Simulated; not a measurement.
# What r²SCAN and CCSD(T) cost for C2H2BGa

C2H2BGa (SMILES [Ga][B]1C=C1) has 6 atoms, and is taken here as neutral and with spin multiplicity 1. A run at the CCSD(T)/def2-TZVP level (153 basis functions) finished in 29 s, on 2 threads of an Arm Neoverse V2.

Neighbour distances: Ga–B 2.35 Å, C–C 1.34 Å, B–C 1.51 Å, C–H 1.08 Å. Single points, run with an electronic-structure code. Hardware for each run: 2 threads of an Arm Neoverse V2.

| Method | Basis | Energy (hartree) | Wall time | Notes |
| --- | --- | --- | --- | --- |
| r²SCAN-D4 | def2-SVP (84 functions) | −2026.62128 | 1.2 s | no search from other starts |
| HF | STO-3G (35 functions) | −2001.05579 | 0.88 s |  |

No ratio is drawn from the two times, since the runs differ in settings.

Another geometry was used too. Neighbour distances: Ga–B 2.21 Å, C–C 1.34 Å, B–C 1.50 Å, C–H 1.09 Å. Single point, computed with an electronic-structure code. Settings: def2-TZVP (153 functions). CCSD(T) (12 frozen orbitals) took 29 s on 2 threads of an Arm Neoverse V2. Result: energy −2025.41773 hartree, correlation energy −0.63326 hartree.

The CCSD(T)/def2-TZVP run was launched with `dft run input.yaml --threads 2 --pin off --max-ram 4350MiB --events-out events.jsonl --progress --plain --runs-dir runs`.

Times are wall-clock times, each measured once on a shared host, where other jobs can slow it. The times of the program are those of a development build of December 2026. Unless noted, its times include a search for a lower state from other starts. The results hold for the settings shown, and need not be converged.
